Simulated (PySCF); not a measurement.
# Timings for C5H2BrFOS: KT2 and PBE0

C5H2BrFOS (SMILES O=C(Br)c1ccc(F)s1) has 11 atoms, and is taken here as neutral and with spin multiplicity 1. An NMR calculation at the PBE0/pcSseg-1 level (194 basis functions) finished in 52 s in PySCF, on 1 thread of an Arm Neoverse N1.

Neighbour distances include: C–Br 1.96 Å, C–S 1.72 to 1.74 Å, C–F 1.31 Å, C–O 1.19 Å. NMR calculations, run with PySCF 2.14.0 (with in-house routines). Settings: pcSseg-1 (194 functions); density fitting. Hardware for each run: 1 thread of an Arm Neoverse N1.
- KT2: 67 s; mean C shielding 43.9 ppm, mean H shielding 24.09 ppm, HOMO–LUMO gap 3.43 eV
- PBE0 (continuum solvent, water): 52 s; mean C shielding 33.0 ppm, mean H shielding 23.56 ppm, HOMO–LUMO gap 5.13 eV

No ratio is drawn from the two times, since the runs differ in settings.

Times are wall-clock times, each measured once on a host shared with other jobs, which makes it rough. Results belong to these settings; their convergence is not shown here.
